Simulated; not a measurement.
C2H6ClO2Sc: results and run times by method

C2H6ClO2Sc (SMILES C[O][Sc]([Cl])[O]C) has 12 atoms, and is taken here as neutral and with spin multiplicity 1. A run at the CCSD(T)/def2-SVP level (135 basis functions) needed 21 s, on 4 threads of an Arm Neoverse V2. Every run below took under a minute.

Neighbour distances: Sc–Cl 2.33 Å, Sc–O 1.85 Å, C–O 1.39 Å, C–H 1.10 Å. Single points, computed with an electronic-structure code. Hardware for each run: 4 threads of an Arm Neoverse V2.

Method     Basis                       Energy (hartree)  Correlation energy (hartree)  HOMO–LUMO gap (eV)  Dipole (D)  Wall time  Notes
LDA        def2-TZVPP (314 functions)  −1446.23966       –                             3.59                –           2.0 s
BLYP-D4    def2-TZVPP (314 functions)  −1451.45920       –                             3.54                –           3.6 s
B97M-V     def2-TZVPP (314 functions)  −1451.12979       –                             4.17                –           17 s
r²SCAN-D4  def2-TZVPP (314 functions)  −1451.30614       –                             4.26                3.67        8.5 s      also forces
HSE06-D4   def2-TZVPP (314 functions)  −1450.86392       –                             5.26                –           6.5 s
PBE0-D4    def2-TZVPP (314 functions)  −1450.89204       –                             6.04                –           6.0 s
ωB97X-V    def2-TZVPP (314 functions)  −1451.23587       –                             10.35               –           14 s
PBE-QIDH   def2-TZVPP (314 functions)  −1450.66338       –                             –                   –           10 s       14 frozen orbitals
MP2        def2-TZVPP (314 functions)  −1449.85050       −1.30832                      –                   –           6.0 s      14 frozen orbitals
RPA@PBE    def2-TZVPP (314 functions)  −1450.53065       −2.09616                      –                   –           12 s       14 frozen orbitals
CCSD(T)    def2-SVP (135 functions)    −1449.10594       −1.08899                      –                   –           21 s       14 frozen orbitals

At the same numerical settings on the same kind of machine, PBE-QIDH/def2-TZVPP took about 4.9 times as long as LDA/def2-TZVPP, MP2/def2-TZVPP about 2.9 times and RPA@PBE/def2-TZVPP about 5.6 times. No ratio to LDA/def2-TZVPP is drawn for r²SCAN-D4/def2-TZVPP or CCSD(T)/def2-SVP, since the runs differ in settings.

The CCSD(T)/def2-SVP run was launched with:
    dft run in.yaml --threads 4 --pin off --events-out ev --progress --plain --max-ram 11315MiB

Each time is the wall time of a single run on a host shared with other jobs, which makes it rough. The times of the program are those of a development build of December 2026. Unless noted, its times include a search for a lower state from other starts. Results belong to these settings; their convergence is not shown here.
